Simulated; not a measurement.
What PBE and CCSD(T) cost for Li4

Li4 has 4 atoms, and is taken here as neutral and with spin multiplicity 5, which need not be its ground state. A run at the CCSD(T)/def2-TZVPP level (76 basis functions) finished in 1.4 s, on 4 threads of an Arm Neoverse V1, building on an earlier run. Every run below took under ten seconds.

Neighbour distances: Li–Li 3.04 to 3.07 Å. Single points, computed with an electronic-structure code. Settings: unrestricted; no search from other starts. Each run used 4 threads of an Arm Neoverse V1.

Method   Basis                      Energy (hartree)  Correlation energy (hartree)  Wall time  Notes
PBE      def2-TZVP (56 functions)   −29.88864         –                             0.65 s     started from an earlier run
revPBE   def2-TZVP (56 functions)   −29.98186         –                             0.50 s     started from an earlier run
B97M-V   def2-TZVP (56 functions)   −30.06690         –                             2.2 s      started from an earlier run
r²SCAN   def2-TZVP (56 functions)   −29.96714         –                             1.1 s      started from an earlier run
HF       STO-3G (20 functions)      −29.29180         –                             0.10 s
BHLYP    def2-TZVP (56 functions)   −29.95325         –                             0.70 s     started from an earlier run
HSE06    def2-TZVP (56 functions)   −29.90217         –                             0.70 s     started from an earlier run
LC-ωPBE  def2-TZVP (56 functions)   −29.91887         –                             0.70 s     started from an earlier run
MP2      def2-TZVP (56 functions)   −29.87701         −0.13329                      0.20 s     no frozen orbitals; started from an earlier run
RPA@PBE  def2-TZVP (56 functions)   −30.05699         −0.32417                      0.65 s     no frozen orbitals; started from an earlier run
CCSD(T)  def2-TZVPP (76 functions)  −29.91458         −0.16599                      1.4 s      no frozen orbitals; started from an earlier run

No ratio to PBE/def2-TZVP is drawn for the higher levels, because of different settings or a start from an earlier run.

The CCSD(T)/def2-TZVPP run was launched with:
    dft run in.yaml --threads 4 --pin off --events-out ev --progress --plain --max-ram 3916MiB

Times are wall-clock times, each measured once on a shared host, where other jobs can slow it. The program was a development build of December 2026, and later builds may differ in speed. Results belong to these settings; their convergence is not shown here.
